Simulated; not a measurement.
# How long does CCSD(T) take for CH3BSi?

CH3BSi (SMILES [BH]C=[SiH+]) has 6 atoms, and is taken here with a charge of +1 and with spin multiplicity 2. A run at the CCSD(T)/def2-TZVP level (117 basis functions) needed 22 s, on 1 thread of an Arm Neoverse V1. Every run below took under a minute.

Neighbour distances include: Si–C 1.76 Å, B–C 1.41 Å, Si–H 1.50 Å, C–H 1.10 Å. Single points, computed with an electronic-structure code. Settings: unrestricted. Hardware for each run: 1 thread of an Arm Neoverse V1.

| Method | Basis | Energy (hartree) | Correlation energy (hartree) | Wall time | Notes |
| --- | --- | --- | --- | --- | --- |
| PBE0 | def2-TZVPD (144 functions) | −353.66999 | – | 6.6 s | also forces |
| CCSD(T) | def2-TZVP (117 functions) | −353.26252 | −0.35782 | 22 s | 7 frozen orbitals |

No ratio is drawn from the two times, since the runs differ in settings.

Another geometry was used too. Neighbour distances include: Si–C 1.84 Å, B–C 1.40 Å, Si–H 1.46 Å, C–H 1.09 Å. Single point, computed with an electronic-structure code. Settings: def2-SVP (61 functions); unrestricted; no search from other starts. r²SCAN-D4 took 2.7 s on 1 thread of an Arm Neoverse V1. Result: energy −353.62877 hartree.

The CCSD(T)/def2-TZVP run was launched with `dft run input.yaml --threads 1 --pin off --max-ram 2610MiB --events-out events.jsonl --progress --plain --runs-dir runs`.

Each time is the wall time of a single run on a shared host, where other jobs can slow it. The times of the program are those of a development build of December 2026. Unless noted, its times include a search for a lower state from other starts. Results belong to these settings; their convergence is not shown here.
